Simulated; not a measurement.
What r²SCAN and CCSD(T) cost for C4H7NOSi

C4H7NOSi (SMILES N#CC[SiH2]CC=O) has 14 atoms, and is taken here as neutral and with spin multiplicity 1. A run at the CCSD(T)/def2-SVP level (137 basis functions) finished in 17 s, on 2 threads of an Intel Xeon 6975P-C (Granite Rapids). Every run below took under a minute.

Neighbour distances include: Si–C 1.89 to 1.91 Å, C–O 1.21 Å, C–N 1.16 Å, C–C 1.45 to 1.50 Å. Single points, run with an electronic-structure code. Each one ran with 2 threads of an Intel Xeon 6975P-C (Granite Rapids).

Method   Basis                       Energy (hartree)  Correlation energy (hartree)  Wall time  Notes
MP2      def2-TZVPP (326 functions)  −575.09834        −1.18508                      9.6 s      11 frozen orbitals
CCSD(T)  def2-SVP (137 functions)    −574.53629        −1.05510                      17 s       11 frozen orbitals

No ratio is drawn from the two times, since the runs differ in settings.

Another geometry was used too. Neighbour distances include: Si–C 1.91 to 1.93 Å, C–O 1.20 Å, C–N 1.14 Å, C–C 1.43 to 1.48 Å. Single point, computed with an electronic-structure code. Settings: def2-SVP (137 functions); no search from other starts. r²SCAN-D4 took 1.8 s on 2 threads of an Intel Xeon 6975P-C (Granite Rapids). Result: energy −575.59046 hartree, HOMO–LUMO gap 4.45 eV.

The CCSD(T)/def2-SVP run was launched with:
    dft run input.yaml --threads 2 --pin off --max-ram 5220MiB --events-out events.jsonl --progress --plain --runs-dir runs

Each time is the wall time of a single run on a shared host, where other jobs can slow it. The times of the program are those of a development build of December 2026. Unless noted, its times include a search for a lower state from other starts. The results hold for the settings shown, and need not be converged.
